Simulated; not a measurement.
# The cost of calculations on C3H4ClI

C3H4ClI (SMILES CC(Cl)=CI) has 9 atoms, and is taken here as neutral and with spin multiplicity 1. A run at the CCSD(T)/def2-TZVPP level (241 basis functions) needed 57 s, on 4 threads of an Intel Xeon 6975P-C (Granite Rapids).

Neighbour distances: C–I 2.07 Å, C–Cl 1.74 Å, C–C 1.33 to 1.48 Å, C–H 1.08 to 1.09 Å. Single points, computed with an electronic-structure code. Settings: core potential. Each run used 4 threads of an Intel Xeon 6975P-C (Granite Rapids).

| Method | Basis | Energy (hartree) | Correlation energy (hartree) | HOMO–LUMO gap (eV) | Dipole (D) | Wall time | Notes |
| --- | --- | --- | --- | --- | --- | --- | --- |
| LDA | def2-TZVPP (241 functions) | −871.68367 | – | 3.93 | – | 0.80 s |  |
| revPBE-D4 | def2-TZVPP (241 functions) | −874.62387 | – | 3.99 | – | 1.2 s |  |
| B97M-V | def2-TZVPP (241 functions) | −874.54296 | – | 4.51 | – | 4.2 s |  |
| r²SCAN-D4 | def2-TZVPP (241 functions) | −874.68888 | – | 4.38 | 0.87 | 3.2 s | also forces |
| HSE06-D4 | def2-TZVPP (241 functions) | −874.38255 | – | 5.22 | – | 2.3 s |  |
| PBE0-D4 | def2-TZVPP (241 functions) | −874.39911 | – | 5.99 | – | 2.0 s |  |
| ωB97X-V | def2-TZVPP (241 functions) | −874.55731 | – | 10.33 | – | 3.9 s |  |
| B2PLYP | def2-TZVPP (241 functions) | −874.26730 | – | – | – | 3.6 s | 12 frozen orbitals |
| MP2 | def2-QZVPP (443 functions) | −873.54752 | −1.40677 | – | – | 14 s | 12 frozen orbitals |
| RPA@PBE | def2-TZVPP (241 functions) | −873.80165 | −1.73285 | – | – | 3.6 s | 12 frozen orbitals |
| CCSD(T) | def2-TZVPP (241 functions) | −873.35595 | −1.23439 | – | – | 57 s | 12 frozen orbitals |

With matching settings and hardware, B2PLYP/def2-TZVPP took about 2.8 times as long as revPBE-D4/def2-TZVPP, RPA@PBE/def2-TZVPP about 2.9 times and CCSD(T)/def2-TZVPP about 45 times. No ratio to revPBE-D4/def2-TZVPP is drawn for r²SCAN-D4/def2-TZVPP or MP2/def2-QZVPP, since the runs differ in settings.

The CCSD(T)/def2-TZVPP run was launched with `dft run in.yaml --threads 4 --pin off --events-out ev --progress --plain --max-ram 10444MiB`.

Each time is the wall time of a single run on a shared host, where other jobs can slow it. The program was a development build of December 2026, and later builds may differ in speed. Unless noted, its times include a search for a lower state from other starts. Results belong to these settings; their convergence is not shown here.
